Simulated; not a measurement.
# Ag2Ga2SeS3 at 4 levels of theory: results, times and hardware

The system is a crystal of composition Ag2Ga2SeS3. A run at the HSE06 level (8 atoms, 4×4×4 k mesh) took 2.8 min, on 4 threads of an Intel Xeon 6975P-C (Granite Rapids). Every run below took under five minutes.

Cell: 8 atoms, space group C2, edges of 6.653, 6.653 and 5.876 Å, angles of 115.5°, 115.5° and 51.3°, 22.29 Å³ per atom. Single points with forces and stress, computed with an electronic-structure code. Settings: no spin polarisation.
- PBE (plane waves to 420 eV with PAW; 6×6×6 mesh; also bands on a path): 13 s on 4 threads of an Intel Xeon 6975P-C (Granite Rapids); gap 0.91 eV, pressure 2.0 GPa, largest force 0.236 eV/Å
- r²SCAN (plane waves to 500 eV with PAW; 4×4×4 mesh): 21 s on 2 threads of an Arm Neoverse V2; gap 1.39 eV, pressure 0.0 GPa, largest force 0.004 eV/Å
- HSE06 (plane waves to 420 eV with PAW; 4×4×4 mesh; also bands on a path): 2.8 min on 4 threads of an Intel Xeon 6975P-C (Granite Rapids); gap 2.03 eV, pressure 0.7 GPa, largest force 0.050 eV/Å
- PBE0 (plane waves to 420 eV with PAW; 4×4×4 mesh; also bands on a path): 2.9 min on 4 threads of an Intel Xeon 6975P-C (Granite Rapids); gap 2.68 eV, pressure 0.5 GPa, largest force 0.070 eV/Å

No ratio to PBE is drawn for r²SCAN, HSE06 or PBE0, since the runs differ in hardware or settings.

Starting cell: 8 atoms, space group C2, edges of 6.758, 6.758 and 5.888 Å, angles of 115.2°, 115.2° and 50.8°, 22.96 Å³ per atom. Relaxation of cell and atoms, run with an electronic-structure code. Further output: fields on a grid. Settings: plane waves to 500 eV with PAW; a 4×4×4 k mesh; no spin polarisation. r²SCAN took 37 s on 4 threads of an Intel Xeon 6975P-C (Granite Rapids). Result: relaxed volume 22.29 Å³/atom, gap 1.39 eV.

The HSE06 run was launched with `dft run input.yaml --threads 4 --pin off --max-ram 5529MiB --backend cpu --events-out ev --progress --plain --runs-dir out`.

Each time is the wall time of a single run on a host shared with other jobs, which makes it rough. The program was a development build of December 2026, and later builds may differ in speed. Gaps are read on the k mesh, which can miss the band edges. The results hold for the settings shown, and need not be converged.
